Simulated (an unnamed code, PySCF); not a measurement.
# C4H7NS: results and run times by method

C4H7NS (SMILES CSCCC#N) has 13 atoms, and is taken here as neutral and with spin multiplicity 1.

Neighbour distances: C–S 1.82 Å, C–N 1.14 Å, C–C 1.44 to 1.53 Å, C–H 1.08 to 1.09 Å. Single points, computed with the unnamed code. Each one ran with 2 threads of an Intel Xeon at 2.7 GHz.
- r²SCAN-D4 (def2-SVP, 123 functions; no search from other starts): 2.6 s; energy −609.12177 hartree
- HF (STO-3G, 41 functions): 0.39 s; energy −600.60231 hartree

No ratio is drawn from the two times, since the runs differ in settings.

Another geometry was used too. Neighbour distances: C–S 1.81 to 1.83 Å, C–N 1.14 Å, C–C 1.44 to 1.53 Å, C–H 1.08 to 1.09 Å. NMR calculation, computed with PySCF 2.14.0 (with in-house routines). Settings: def2-SVP (123 functions); density fitting; X3LYP. Result: mean C shielding 146.8 ppm, mean H shielding 29.72 ppm, HOMO–LUMO gap 6.76 eV.

The r²SCAN-D4/def2-SVP run was launched with `dft run input.yaml --threads 2 --pin off --max-ram 4350MiB --events-out events.jsonl --progress --plain --runs-dir runs`.

Times are wall-clock times, each measured once on a host shared with other jobs, which makes it rough. The unnamed code was a development build of December 2026, and later builds may differ in speed. Unless noted, its times include a search for a lower state from other starts. Results belong to these settings; their convergence is not shown here.
